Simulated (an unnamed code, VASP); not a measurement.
How long does r²SCAN take for Mg12O?

The system is a supercell of composition Mg12O. A relaxation of the atoms at the r²SCAN level (13 atoms, 3×2×3 k mesh) took 43 min in VASP, with 1 MPI rank on an AMD EPYC (Zen 3).

Starting cell: 13 atoms, edges of 6.420, 9.630 and 5.213 Å, angles of 90°, 90° and 120°, 21.47 Å³ per atom. Relaxation of the atoms, computed with VASP 6.6.1. Settings: plane waves to 520 eV with PAW (Mg, O); a 3×2×3 k mesh; no spin polarisation. r²SCAN took 43 min with 1 MPI rank on an AMD EPYC (Zen 3). Result: no gap.

The time of r²SCAN includes a first step with PBE, which took 1.7 min.

Starting cell: 13 atoms, edges of 6.420, 9.630 and 5.213 Å, angles of 90°, 90° and 120°, 21.47 Å³ per atom. Its atoms' positions may differ from those above. Relaxation of the atoms, computed with the unnamed code. Settings: plane waves to 420 eV with PAW; a 3×2×3 k mesh; no spin polarisation; LDA. Result: no gap.

Each step of the r²SCAN run was launched with:
    mpirun -np 1 vasp_std > vasp.out

Times are wall-clock times, each measured once on a host shared with other jobs, which makes it rough. The results hold for the settings shown, and need not be converged.
